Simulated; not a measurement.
# The cost of calculations on ZnAlH2OBr

ZnAlH2OBr (SMILES [AlH2][O][Zn][Br]) has 6 atoms, and is taken here as neutral and with spin multiplicity 1. A run at the r²SCAN-D4/def2-SVP level (105 basis functions) needed 8.8 s, on 1 thread of an Intel Xeon at 2.5 GHz (Skylake/Cascade Lake).

Neighbour distances: Zn–Br 2.20 Å, Zn–O 1.73 Å, Al–O 1.65 Å, Al–H 1.53 Å. Single points, computed with an electronic-structure code. Hardware for each run: 1 thread of an Intel Xeon at 2.5 GHz (Skylake/Cascade Lake).

| Method | Basis | Energy (hartree) | Wall time | Notes |
| --- | --- | --- | --- | --- |
| r²SCAN-D4 | def2-SVP (105 functions) | −4671.73284 | 8.8 s | no search from other starts |
| HF | STO-3G (52 functions) | −4616.08098 | 16 s |  |

No ratio is drawn from the two times, since the runs differ in settings. A busy host probably lengthened the run of HF/STO-3G.

The r²SCAN-D4/def2-SVP run was launched with `dft run input.yaml --threads 1 --pin off --max-ram 2610MiB --events-out events.jsonl --progress --plain --runs-dir runs`.

Times are wall-clock times, each measured once on a shared host, where other jobs can slow it. The program was a development build of December 2026, and later builds may differ in speed. Unless noted, its times include a search for a lower state from other starts. Results belong to these settings; their convergence is not shown here.
